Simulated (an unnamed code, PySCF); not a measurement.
# The cost of calculations on C4H8F2O2

C4H8F2O2 (SMILES COC(F)COCF) has 16 atoms, and is taken here as neutral and with spin multiplicity 1.

Neighbour distances: C–F 1.38 to 1.39 Å, C–O 1.37 to 1.42 Å, C–C 1.53 Å, C–H 1.09 to 1.10 Å. Single points, computed with the unnamed code. Each run used 4 threads of an Arm Neoverse V1.

| Method | Basis | Energy (hartree) | Wall time | Notes |
| --- | --- | --- | --- | --- |
| r²SCAN-D4 | def2-SVP (152 functions) | −506.70981 | 2.0 s | no search from other starts |
| HF | STO-3G (48 functions) | −498.03143 | 0.20 s |  |

No ratio is drawn from the two times, since the runs differ in settings.

Another geometry was used too. Neighbour distances: C–F 1.37 to 1.39 Å, C–O 1.36 to 1.41 Å, C–C 1.51 Å, C–H 1.10 to 1.11 Å. NMR calculation, run with PySCF 2.14.0 (with in-house routines). Settings: pcSseg-1 (176 functions); density fitting; B97-2. Result: mean C shielding 98.7 ppm, mean H shielding 27.24 ppm, HOMO–LUMO gap 9.63 eV.

The r²SCAN-D4/def2-SVP run was launched with `dft run input.yaml --threads 4 --pin off --max-ram 7830MiB --events-out events.jsonl --progress --plain --runs-dir runs`.

Each time is the wall time of a single run on a shared host, where other jobs can slow it. The times of the unnamed code are those of a development build of December 2026. Unless noted, its times include a search for a lower state from other starts. The results hold for the settings shown, and need not be converged.
